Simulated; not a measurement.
# Si2NH3Cl4: results and run times by method

Si2NH3Cl4 (SMILES Cl[SiH2]N[Si](Cl)(Cl)Cl) has 10 atoms, and is taken here as neutral and with spin multiplicity 1. A run at the CCSD(T)/def2-TZVPP level (325 basis functions) finished in 15 s, on one NVIDIA H100 GPU and 2 threads of an AMD EPYC 7R13 (Zen 3).

Neighbour distances: Si–Cl 2.03 to 2.05 Å, Si–N 1.70 to 1.73 Å, Si–H 1.47 to 1.48 Å, N–H 1.01 Å. Single points, computed with an electronic-structure code. Hardware for each run: one NVIDIA H100 GPU and 2 threads of an AMD EPYC 7R13 (Zen 3).

| Method | Basis | Energy (hartree) | Correlation energy (hartree) | HOMO–LUMO gap (eV) | Dipole (D) | Wall time | Notes |
| --- | --- | --- | --- | --- | --- | --- | --- |
| PBE-D4 | def2-TZVPP (325 functions) | −2475.61921 | – | 6.21 | 1.77 | 8.0 s | also forces |
| r²SCAN-D4 | def2-TZVPP (325 functions) | −2476.53250 | – | 6.98 | 1.85 | 7.0 s | also forces |
| B3LYP-D4 | def2-TZVPP (325 functions) | −2476.84359 | – | 8.07 | 1.86 | 12 s | also forces |
| PBE0-D4 | def2-TZVPP (325 functions) | −2475.82942 | – | 8.60 | – | 5.5 s |  |
| ωB97X-V | def2-TZVPP (325 functions) | −2476.34815 | – | 13.09 | – | 13 s |  |
| B2PLYP | def2-TZVPP (325 functions) | −2475.92647 | – | – | – | 7.0 s | 31 frozen orbitals |
| MP2 | def2-QZVPP (567 functions) | −2473.83073 | −1.30772 | – | – | 12 s | 31 frozen orbitals |
| CCSD(T) | def2-TZVPP (325 functions) | −2473.77807 | −1.32707 | – | – | 15 s | 31 frozen orbitals |

No ratio to PBE-D4/def2-TZVPP is drawn for the higher levels, because of different settings or a GPU on a shared host.

The CCSD(T)/def2-TZVPP run was launched with `dft run in.yaml --threads 2 --pin off --events-out ev --progress --plain --max-ram 32768MiB --backend cuda --devices 0, --max-vram 18GiB`.

Each time is the wall time of a single run on a shared host, where other jobs can slow it. Other jobs may have used the GPU too. The program was a development build of December 2026, and later builds may differ in speed. Unless noted, its times include a search for a lower state from other starts. The results hold for the settings shown, and need not be converged.
